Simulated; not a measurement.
# The cost of calculations on CH3AlFO

CH3AlFO (SMILES [CH2][O][AlH][F]) has 7 atoms, and is taken here as neutral and with spin multiplicity 2. A run at the CCSD(T)/def2-SVP level (75 basis functions) took 22 s, on 1 thread of an Intel Xeon at 2.5 GHz (Skylake/Cascade Lake).

Neighbour distances include: Al–F 1.68 Å, Al–O 1.72 Å, C–O 1.35 Å, Al–H 1.57 Å. Single points, run with an electronic-structure code. Settings: unrestricted. Each one ran with 1 thread of an Intel Xeon at 2.5 GHz (Skylake/Cascade Lake).

| Method | Basis | Energy (hartree) | Correlation energy (hartree) | Dipole (D) | Wall time | Notes |
| --- | --- | --- | --- | --- | --- | --- |
| PBE0 | def2-TZVPD (187 functions) | −457.22158 | – | 0.87 | 21 s | also forces |
| MP2 | def2-TZVPP (177 functions) | −456.71704 | −0.70694 | – | 12 s | 8 frozen orbitals |
| CCSD(T) | def2-SVP (75 functions) | −456.24309 | −0.58584 | – | 22 s | 8 frozen orbitals |

No ratio to PBE0/def2-TZVPD is drawn for MP2/def2-TZVPP or CCSD(T)/def2-SVP, since the runs differ in settings.

Another geometry was used too. Neighbour distances include: Al–F 1.65 Å, Al–O 1.65 Å, C–O 1.34 Å, Al–H 1.49 Å. Single point, computed with an electronic-structure code. Settings: def2-SVP (75 functions); unrestricted; no search from other starts. r²SCAN-D4 took 3.9 s on 1 thread of an Intel Xeon at 2.5 GHz (Skylake/Cascade Lake). Result: energy −457.08054 hartree.

The CCSD(T)/def2-SVP run was launched with `dft run input.yaml --threads 1 --pin off --max-ram 2610MiB --events-out events.jsonl --progress --plain --runs-dir runs`.

Each time is the wall time of a single run on a host shared with other jobs, which makes it rough. The program was a development build of December 2026, and later builds may differ in speed. Unless noted, its times include a search for a lower state from other starts. Results belong to these settings; their convergence is not shown here.
